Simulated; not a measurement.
# The cost of calculations on C4H6ClFSi

C4H6ClFSi (SMILES F[SiH]1CC=C(Cl)C1) has 13 atoms, and is taken here as neutral and with spin multiplicity 1. A run at the CCSD(T)/def2-SVP level (136 basis functions) needed 17 s, on 4 threads of an Intel Xeon Platinum 8175M (Skylake). Every run below took under a minute.

Neighbour distances include: C–Cl 1.73 Å, Si–F 1.63 Å, Si–C 1.88 to 1.89 Å, C–C 1.34 to 1.51 Å. Single points, run with an electronic-structure code. Each run used 4 threads of an Intel Xeon Platinum 8175M (Skylake).

| Method | Basis | Energy (hartree) | Correlation energy (hartree) | Wall time | Notes |
| --- | --- | --- | --- | --- | --- |
| MP2 | def2-TZVPP (323 functions) | −1004.23170 | −1.20789 | 11 s | 15 frozen orbitals |
| CCSD(T) | def2-SVP (136 functions) | −1003.49640 | −1.03838 | 17 s | 15 frozen orbitals |

No cost ratio is given, since the runs differ in settings.

Another geometry was used too. Neighbour distances include: C–Cl 1.73 Å, Si–F 1.62 Å, Si–C 1.90 Å, C–C 1.32 to 1.50 Å. Single point, run with an electronic-structure code. Settings: def2-SVP (136 functions); no search from other starts. r²SCAN-D4 took 2.0 s on 4 threads of an Intel Xeon Platinum 8175M (Skylake). Result: energy −1005.00867 hartree.

The CCSD(T)/def2-SVP run was launched with `dft run input.yaml --threads 4 --pin off --max-ram 7830MiB --events-out events.jsonl --progress --plain --runs-dir runs`.

Each time is the wall time of a single run on a shared host, where other jobs can slow it. The times of the program are those of a development build of December 2026. Unless noted, its times include a search for a lower state from other starts. Results belong to these settings; their convergence is not shown here.
